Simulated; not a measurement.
# Timings for C3H3F2Li: r²SCAN, CCSD(T) and more

C3H3F2Li has 9 atoms, and is taken here as neutral and with spin multiplicity 1. A run at the CCSD(T)/def2-SVP level (94 basis functions) finished in 9.3 s, on 2 threads of an Arm Neoverse V1. Every run below took under ten seconds.

Neighbour distances: C–F 1.43 Å, C–C 1.31 to 1.32 Å, Li–F 1.58 to 1.97 Å, C–H 1.10 to 1.11 Å. Single points, computed with an electronic-structure code. Each run used 2 threads of an Arm Neoverse V1.
- PBE0 (def2-TZVPD, 235 functions; also forces): 8.4 s; energy −323.10010 hartree, HOMO–LUMO gap 6.06 eV, dipole 4.34 D
- MP2 (def2-TZVPP, 216 functions; 5 frozen orbitals): 4.5 s; energy −322.81648 hartree, correlation energy −1.02734 hartree
- CCSD(T) (def2-SVP, 94 functions; 5 frozen orbitals): 9.3 s; energy −322.23862 hartree, correlation energy −0.83549 hartree

No ratio to PBE0/def2-TZVPD is drawn for MP2/def2-TZVPP or CCSD(T)/def2-SVP, since the runs differ in settings.

Another geometry was used too. Neighbour distances: C–F 1.38 Å, C–C 1.29 Å, Li–F 1.55 to 1.89 Å, C–H 1.08 Å. Single point, computed with an electronic-structure code. Settings: def2-SVP (94 functions); no search from other starts. r²SCAN-D4 took 1.8 s on 2 threads of an Arm Neoverse V1. Result: energy −322.90310 hartree.

The CCSD(T)/def2-SVP run was launched with `dft run input.yaml --threads 2 --pin off --max-ram 4350MiB --events-out events.jsonl --progress --plain --runs-dir runs`.

Times are wall-clock times, each measured once on a shared host, where other jobs can slow it. The program was a development build of December 2026, and later builds may differ in speed. Unless noted, its times include a search for a lower state from other starts. Results belong to these settings; their convergence is not shown here.
